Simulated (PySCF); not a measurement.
# C6H8BNO2: results and run times by method

C6H8BNO2 (SMILES c1ccn(B2OCCO2)c1) has 18 atoms, and is taken here as neutral and with spin multiplicity 1. An NMR calculation at the PBE0/pcSseg-1 level (210 basis functions) finished in 37 s in PySCF, on 1 thread of an Arm Neoverse V1. Every run below took under a minute.

Neighbour distances include: C–O 1.42 Å, C–N 1.38 Å, B–O 1.36 Å, C–C 1.37 to 1.55 Å. NMR calculations, computed with PySCF 2.14.0 (with in-house routines). Settings: pcSseg-1 (210 functions); density fitting. Each run used 1 thread of an Arm Neoverse V1.

| Method | Mean C shielding (ppm) | Mean H shielding (ppm) | HOMO–LUMO gap (eV) | Wall time | Notes |
| --- | --- | --- | --- | --- | --- |
| CAM-B3LYP | 75.5 | 25.80 | 8.81 | 46 s |  |
| PBE0 | 79.8 | 25.50 | 6.53 | 37 s | continuum solvent, acetonitrile; also field gradients |

No cost ratio is given, since the runs differ in settings.

Times are wall-clock times, each measured once on a shared host, where other jobs can slow it. Results belong to these settings; their convergence is not shown here.
